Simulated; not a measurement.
# CH3F2NZn at 2 levels of theory: results, times and hardware

CH3F2NZn (SMILES FC[NH][Zn][F]) has 8 atoms, and is taken here as neutral and with spin multiplicity 1. A run at the r²SCAN-D4/def2-SVP level (102 basis functions) finished in 1.5 s, on 2 threads of an Intel Xeon at 2.7 GHz. Every run below took under ten seconds.

Neighbour distances include: Zn–F 1.72 Å, Zn–N 1.87 Å, C–F 1.44 Å, C–N 1.40 Å. Single points, computed with an electronic-structure code. Each one ran with 2 threads of an Intel Xeon at 2.7 GHz.
- r²SCAN-D4 (def2-SVP, 102 functions; no search from other starts): 1.5 s; energy −2073.10503 hartree
- HF (STO-3G, 41 functions): 2.2 s; energy −2046.27625 hartree

No ratio is drawn from the two times, since the runs differ in settings.

The r²SCAN-D4/def2-SVP run was launched with `dft run input.yaml --threads 2 --pin off --max-ram 4350MiB --events-out events.jsonl --progress --plain --runs-dir runs`.

Times are wall-clock times, each measured once on a shared host, where other jobs can slow it. The program was a development build of December 2026, and later builds may differ in speed. Unless noted, its times include a search for a lower state from other starts. Results belong to these settings; their convergence is not shown here.
